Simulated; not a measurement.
# The cost of calculations on C2H10Ge2

C2H10Ge2 (SMILES [CH3][GeH2][GeH2][CH3]) has 14 atoms, and is taken here as neutral and with spin multiplicity 1. A run at the CCSD(T)/def2-SVP level (142 basis functions) needed 29 s, on 4 threads of an Arm Neoverse V1. Every run below took under a minute.

Neighbour distances: Ge–Ge 2.44 Å, Ge–C 1.97 Å, Ge–H 1.55 Å, C–H 1.10 Å. Single points, run with an electronic-structure code. Hardware for each run: 4 threads of an Arm Neoverse V1.
- MP2 (def2-TZVPP, 298 functions; 20 frozen orbitals): 7.5 s; energy −4233.22571 hartree, correlation energy −0.89161 hartree
- CCSD(T) (def2-SVP, 142 functions; 20 frozen orbitals): 29 s; energy −4232.55378 hartree, correlation energy −0.83697 hartree

No ratio is drawn from the two times, since the runs differ in settings.

Another geometry was used too. Neighbour distances: Ge–Ge 2.40 Å, Ge–C 1.97 Å, Ge–H 1.51 Å, C–H 1.09 Å. Single point, computed with an electronic-structure code. Settings: def2-SVP (142 functions); no search from other starts. r²SCAN-D4 took 1.9 s on 4 threads of an Arm Neoverse V1. Result: energy −4235.59815 hartree.

The CCSD(T)/def2-SVP run was launched with `dft run input.yaml --threads 4 --pin off --max-ram 7830MiB --events-out events.jsonl --progress --plain --runs-dir runs`.

Each time is the wall time of a single run on a host shared with other jobs, which makes it rough. The program was a development build of December 2026, and later builds may differ in speed. Unless noted, its times include a search for a lower state from other starts. The results hold for the settings shown, and need not be converged.
